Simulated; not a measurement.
# Timings for BH2SO: PBE, CCSD(T) and more

BH2SO has 5 atoms, and is taken here with a charge of −1 and with spin multiplicity 1. A run at the CCSD(T)/def2-TZVPPD level (162 basis functions) finished in 25 s, on 2 threads of an Arm Neoverse V1.

Neighbour distances: B–S 1.85 Å, B–O 1.38 Å, S–H 1.39 Å, O–H 0.98 Å. Single points, run with an electronic-structure code. Settings: def2-TZVPPD (162 functions). Each run used 2 threads of an Arm Neoverse V1.

| Method | Energy (hartree) | Correlation energy (hartree) | HOMO–LUMO gap (eV) | Wall time | Notes |
| --- | --- | --- | --- | --- | --- |
| PBE-D4 | −499.27052 | – | – | 1.5 s |  |
| r²SCAN-D4 | −499.47079 | – | – | 3.5 s |  |
| B3LYP-D4 | −499.58527 | – | – | 2.2 s |  |
| PBE0-D4 | −499.29792 | – | 2.80 | 2.1 s |  |
| ωB97M-V | −499.49443 | – | – | 7.5 s |  |
| CCSD(T) | −498.88432 | −0.59191 | – | 25 s | 7 frozen orbitals |

On like hardware and at like settings, r²SCAN-D4 took about 2.3 times as long as PBE-D4, ωB97M-V about 5.0 times and CCSD(T) about 16 times. The highest filled level lies above zero in at least one run, where the extra charge is then held only by the finite basis.

The CCSD(T) run was launched with `dft run in.yaml --threads 2 --pin off --events-out ev --progress --plain --max-ram 4352MiB`.

Each time is the wall time of a single run on a shared host, where other jobs can slow it. The program was a development build of December 2026, and later builds may differ in speed. Unless noted, its times include a search for a lower state from other starts. The results hold for the settings shown, and need not be converged.
